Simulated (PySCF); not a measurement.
# How long does HSE06 take for C8H12O?

C8H12O (SMILES CC(=O)C1C2CCCC21) has 21 atoms, and is taken here as neutral and with spin multiplicity 1. An NMR calculation at the HSE06/pcSseg-1 level (213 basis functions) needed 53 s in PySCF, on 1 thread of an Arm Neoverse V1. Every run below took under a minute.

Neighbour distances: C–O 1.21 Å, C–C 1.48 to 1.54 Å, C–H 1.08 to 1.09 Å. NMR calculations, run with PySCF 2.14.0 (with in-house routines). Settings: pcSseg-1 (213 functions); density fitting. Each run used 1 thread of an Arm Neoverse V1.

| Method | Mean C shielding (ppm) | Mean H shielding (ppm) | HOMO–LUMO gap (eV) | Wall time | Notes |
| --- | --- | --- | --- | --- | --- |
| HSE06 | 125.8 | 29.71 | 6.11 | 53 s | continuum solvent, tetrahydrofuran |
| mPW1PW91 | 125.8 | 29.77 | 6.91 | 37 s | continuum solvent, chloroform |

No ratio is drawn from the two times, since the runs differ in settings.

Times are wall-clock times, each measured once on a host shared with other jobs, which makes it rough. Results belong to these settings; their convergence is not shown here.
